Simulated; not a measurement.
# Timings for Li5AlSi2O8: PBE and r²SCAN

The system is a crystal of composition Li5AlSi2O8. A run at the r²SCAN level (16 atoms, 4×4×4 k mesh) finished in 47 s, on 1 thread of an Arm Neoverse V2. Every run below took under a minute.

Cell: 16 atoms, space group C2, edges of 5.165, 5.165 and 6.341 Å, angles of 90.1°, 90.1° and 90.5°, 10.57 Å³ per atom. Single points with forces, stress, populations and field gradients, run with an electronic-structure code. Settings: a 4×4×4 k mesh; no spin polarisation. Hardware for each run: 1 thread of an Arm Neoverse V2.

| Method | Basis | Gap (eV) | Pressure (GPa) | Largest force (eV/Å) | Wall time |
| --- | --- | --- | --- | --- | --- |
| PBE | PAW, 420 eV | 4.63 | −0.5 | 0.019 | 25 s |
| r²SCAN | PAW, 500 eV | 5.25 | −4.8 | 0.460 | 47 s |

No ratio is drawn from the two times, since the runs differ in settings.

The r²SCAN run was launched with `dft run input.yaml --threads 1 --pin off --max-ram 2560MiB --backend cpu --events-out ev --progress --plain --runs-dir out`.

Times are wall-clock times, each measured once on a host shared with other jobs, which makes it rough. The times of the program are those of a development build of December 2026. Gaps are read on the k mesh, which can miss the band edges. Results belong to these settings; their convergence is not shown here.
